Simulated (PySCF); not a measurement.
# C4H5S: results and run times by method

C4H5S (SMILES CC#C[CH]S) has 10 atoms, and is taken here as neutral and with spin multiplicity 2. A run at the M06-2X/def2-TZVP level (191 basis functions) took 51 s in PySCF, on 1 thread of an Arm Neoverse N1. Every run below took under a minute.

Neighbour distances: C–S 1.74 Å, C–C 1.23 to 1.45 Å, S–H 1.35 Å, C–H 1.09 to 1.10 Å. Single point, run with PySCF 2.14.0 (with in-house routines). Settings: def2-TZVP (191 functions); unrestricted; density fitting. M06-2X took 51 s on 1 thread of an Arm Neoverse N1. Result: energy −553.49850 hartree, dipole 1.57 D.

Another geometry was used too. Neighbour distances: C–S 1.74 Å, C–C 1.22 to 1.44 Å, S–H 1.33 Å, C–H 1.07 to 1.09 Å. Single point, computed with PySCF 2.14.0. Settings: 6-311G** (128 functions); unrestricted. SVWN5 took 39 s on 1 thread of an Arm Neoverse V1. Result: energy −550.75583 hartree, dipole 1.82 D.

Each time is the wall time of a single run on a host shared with other jobs, which makes it rough. The results hold for the settings shown, and need not be converged.
